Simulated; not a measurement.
# The cost of calculations on RhS2

The system is a periodic cell of composition RhS2. A run at the r²SCAN level (6 atoms, 10×6×6 k mesh) needed 79 s, on 1 thread of an Intel Xeon Platinum 8259CL (Cascade Lake), building on an earlier run. Every run below took under five minutes.

Cell: 6 atoms, space group P-1, edges of 3.548, 5.711 and 6.674 Å, angles of 97.3°, 103.5° and 96°, 21.52 Å³ per atom. Single points with analysis of states, computed with an electronic-structure code. Settings: a 10×6×6 k mesh; no spin polarisation; started from an earlier run. Hardware for each run: 1 thread of an Intel Xeon Platinum 8259CL (Cascade Lake).

| Method | Basis | Gap (eV) | Wall time |
| --- | --- | --- | --- |
| PBE | PAW, 420 eV | 0.46 | 39 s |
| r²SCAN | PAW, 500 eV | 0.56 | 79 s |

No ratio is drawn from the two times, since the runs differ in settings.

The r²SCAN run was launched with `dft run input.yaml --threads 1 --pin off --max-ram 2560MiB --backend cpu --events-out ev --progress --plain --runs-dir out`.

Times are wall-clock times, each measured once on a host shared with other jobs, which makes it rough. The program was a development build of December 2026, and later builds may differ in speed. Gaps are read on the k mesh, which can miss the band edges. The results hold for the settings shown, and need not be converged.
